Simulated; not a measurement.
# Mg2GeN2: results and run times by method

The system is a crystal of composition Mg2GeN2. A run at the r²SCAN level (5 atoms, 14×14×14 k mesh) finished in 49 s, on 1 thread of an Arm Neoverse V2. Every run below took under five minutes.

Cell: 5 atoms, space group I4/mmm, edges of 6.577 Å, angles of 152.7°, 152.7° and 39°, 11.97 Å³ per atom. Single points with forces and stress, computed with an electronic-structure code. Settings: a 14×14×14 k mesh; no spin polarisation. Each run used 1 thread of an Arm Neoverse V2.

| Method | Basis | Gap (eV) | Pressure (GPa) | Largest force (eV/Å) | Wall time | Notes |
| --- | --- | --- | --- | --- | --- | --- |
| PBE | PAW, 420 eV | none | 0.0 | 0.001 | 1.8 min | also bands on a path, DOS, Bader charges, populations and fields on a grid |
| r²SCAN | PAW, 500 eV | none | −4.2 | 0.219 | 49 s |  |

No ratio is drawn from the two times, since the runs differ in settings.

The r²SCAN run was launched with `dft run input.yaml --threads 1 --pin off --max-ram 2560MiB --backend cpu --events-out ev --progress --plain --runs-dir out`.

Times are wall-clock times, each measured once on a shared host, where other jobs can slow it. The program was a development build of December 2026, and later builds may differ in speed. The results hold for the settings shown, and need not be converged.
